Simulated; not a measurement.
Timings for CH3AlFO2: HF and r²SCAN

CH3AlFO2 has 8 atoms, and is taken here as neutral and with spin multiplicity 2. A run at the r²SCAN-D4/def2-SVP level (89 basis functions) took 1.6 s, on 2 threads of an Intel Xeon 6975P-C (Granite Rapids). Every run below took under ten seconds.

Neighbour distances include: Al–F 1.65 Å, Al–O 1.78 to 1.98 Å, Al–C 2.33 Å, C–O 1.32 to 1.44 Å. Single points, run with an electronic-structure code. Settings: unrestricted. Each one ran with 2 threads of an Intel Xeon 6975P-C (Granite Rapids).

Method     Basis                    Energy (hartree)  Wall time  Notes
r²SCAN-D4  def2-SVP (89 functions)  −532.23363        1.6 s      no search from other starts
HF         STO-3G (32 functions)    −523.95067        0.16 s

No ratio is drawn from the two times, since the runs differ in settings.

The r²SCAN-D4/def2-SVP run was launched with:
    dft run input.yaml --threads 2 --pin off --max-ram 4350MiB --events-out events.jsonl --progress --plain --runs-dir runs

Times are wall-clock times, each measured once on a shared host, where other jobs can slow it. The program was a development build of December 2026, and later builds may differ in speed. Unless noted, its times include a search for a lower state from other starts. Results belong to these settings; their convergence is not shown here.
